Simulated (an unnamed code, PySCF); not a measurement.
# How long does full CI take for CHSe?

CHSe (SMILES [CH]=[Se]) has 3 atoms, and is taken here as neutral and with spin multiplicity 2. A run at the full CI/STO-3G level (24 basis functions) finished in 1.8 s in the unnamed code, on 1 thread of an Arm Neoverse V2.

Neighbour distances: C–Se 1.70 Å, C–H 1.08 Å. Single points, computed with the unnamed code. Settings: STO-3G (24 functions); unrestricted. Each run used 1 thread of an Arm Neoverse V2.

| Method | Energy (hartree) | Correlation energy (hartree) | Wall time | Notes |
| --- | --- | --- | --- | --- |
| BLYP | −2412.86299 | – | 2.2 s |  |
| PBE | −2412.52579 | – | 3.6 s |  |
| r²SCAN | −2413.06041 | – | 6.6 s |  |
| HF | −2411.44005 | – | 0.28 s |  |
| B3LYP | −2412.98106 | – | 1.6 s |  |
| PBE0 | −2412.73340 | – | 1.6 s |  |
| ωB97M-V | −2413.07425 | – | 18 s |  |
| B2PLYP | −2412.61050 | – | 1.9 s | 10 frozen orbitals |
| MP2 | −2411.48878 | −0.04874 | 0.34 s | 10 frozen orbitals |
| RPA@PBE | −2411.57505 | −0.17081 | 3.3 s | 10 frozen orbitals |
| CCSD(T) | −2411.53358 | −0.09353 | 0.60 s | 10 frozen orbitals |
| CCSDT | −2411.53421 | −0.09417 | 1.6 s | 10 frozen orbitals |
| CCSDT(Q) | −2411.53463 | −0.09459 | 4.2 s | 10 frozen orbitals |
| full CI | −2411.53461 | – | 1.8 s | 10 frozen orbitals |

No ratio to PBE is drawn for the higher levels, because of different settings or searches for a lower state. ⟨S²⟩ of the unrestricted determinant reaches 1.32, against 0.75 for a pure spin state. CCSDT(Q) lies 1.05 millihartree below CCSD(T). The T1 diagnostic reaches 0.066, so coupled cluster is less dependable here than usual.

The geometry is the same as above. Single points, run with PySCF 2.14.0. Settings: STO-3G (24 functions); unrestricted. Hardware for each run: 1 thread of an Arm Neoverse V1.

| Method | Energy (hartree) | Correlation energy (hartree) | Dipole (D) | Notes |
| --- | --- | --- | --- | --- |
| PBE | −2412.52579 | – | 0.86 |  |
| r²SCAN | −2413.06043 | – | 0.94 |  |
| B3LYP | −2412.98106 | – | 0.90 |  |
| B2PLYP | −2412.61050 | – | – | 10 frozen orbitals |
| MP2 | −2411.48878 | −0.04874 | – | 10 frozen orbitals |
| CISD | −2411.52233 | −0.08229 | – | 10 frozen orbitals |
| CCSD(T) | −2411.53358 | −0.09353 | – | 10 frozen orbitals |
| CCSDT | −2411.53421 | −0.09417 | – | 10 frozen orbitals |

⟨S²⟩ of the unrestricted determinant reaches 1.32, against 0.75 for a pure spin state. CCSDT lies 0.63 millihartree below CCSD(T). The T1 diagnostic reaches 0.066, so coupled cluster is less dependable here than usual.

The full CI run was launched with `dft run molecule.yaml --threads 1 --pin off --max-ram 2610MiB --events-out events.jsonl --progress --plain --runs-dir runs`.

Each time is the wall time of a single run on a shared host, where other jobs can slow it. The times of the unnamed code are those of a development build of December 2026. Unless noted, its times include a search for a lower state from other starts. Results belong to these settings; their convergence is not shown here.
